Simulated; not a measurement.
How long does HSE06 take for Na30SnI32?

The system is a supercell of composition Na30SnI32. A run at the HSE06 level (63 atoms, 1×1×1 shifted k mesh) finished in 72 s, on one NVIDIA GB300 GPU and 8 threads of an Arm Neoverse V2. Every run below took under five minutes.

Cell: 63 atoms, edges of 12.800 Å, angles of 90°, 33.29 Å³ per atom. Single point with forces, populations and analysis of states, run with an electronic-structure code. Settings: plane waves to 420 eV with PAW; a 1×1×1 shifted k mesh; no spin polarisation; symmetry off. HSE06 took 72 s on one NVIDIA GB300 GPU and 8 threads of an Arm Neoverse V2. Result: gap 3.91 eV, largest force 0.057 eV/Å.

Starting cell: 63 atoms, edges of 12.800 Å, angles of 90°, 33.29 Å³ per atom. Its atoms' positions may differ from those above. Relaxation of the atoms, computed with an electronic-structure code. Further output: populations. Settings: plane waves to 420 eV with PAW; a 1×1×1 shifted k mesh; no spin polarisation; symmetry off. PBEsol took 9.6 s on one NVIDIA GB300 GPU and 8 threads of an Arm Neoverse V2. Result: gap 3.26 eV.

The HSE06 run was launched with:
    dft run in.yaml --threads 8 --pin off --max-ram 118750MiB --runs-dir r --events-out ev --progress --plain --backend cuda --devices 0,

Times are wall-clock times, each measured once on a shared host, where other jobs can slow it. Other jobs may have used the GPU too. The times of the program are those of a development build of December 2026. Gaps lie between the cell's highest filled and lowest empty level on the k mesh. Results belong to these settings; their convergence is not shown here.
